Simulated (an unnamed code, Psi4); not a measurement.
# The cost of calculations on InSiH5

InSiH5 has 7 atoms, and is taken here with a charge of −1 and with spin multiplicity 2. A run at the MP2/def2-TZVP level (117 basis functions) took 1.5 s in the unnamed code, on 1 thread of an AMD EPYC 9R45 (Zen 5).

Neighbour distances: In–Si 2.64 Å, In–H 1.79 Å, Si–H 1.52 Å. Single points, computed with the unnamed code. Settings: def2-TZVP (117 functions); unrestricted; core potential. Each one ran with 1 thread of an AMD EPYC 9R45 (Zen 5).

| Method | Energy (hartree) | Correlation energy (hartree) | Wall time | Notes |
| --- | --- | --- | --- | --- |
| PBE | −482.47442 | – | 1.7 s |  |
| r²SCAN | −482.67834 | – | 3.6 s |  |
| HF | −481.04438 | – | 1.1 s |  |
| B3LYP | −482.73569 | – | 2.0 s |  |
| PBE0-D4 | −482.51304 | – | 2.0 s |  |
| ωB97M-V | −482.53939 | – | 7.5 s |  |
| MP2 | −481.46592 | −0.42153 | 1.5 s | 9 frozen orbitals |

No ratio to PBE is drawn for the higher levels, because of searches for a lower state.

Another geometry was used too. Neighbour distances: In–Si 2.59 Å, In–H 1.78 Å, Si–H 1.47 Å. Single point, run with Psi4 1.11. Settings: def2-TZVPPD (189 functions); unrestricted; density fitting; core potential; density fitting for correlation; DSD-PBEB95 (9 frozen orbitals). Result: energy −482.03525 hartree.

The highest filled level lies above zero in at least one run, where the extra charge is then held only by the finite basis.

The MP2/def2-TZVP run was launched with `dft run job.yaml --threads 1 --pin off --max-ram 3480MiB --events-out events.jsonl --progress --plain --runs-dir runs`.

Times are wall-clock times, each measured once on a host shared with other jobs, which makes it rough. The times of the unnamed code are those of a development build of December 2026. Unless noted, its times include a search for a lower state from other starts. Results belong to these settings; their convergence is not shown here.
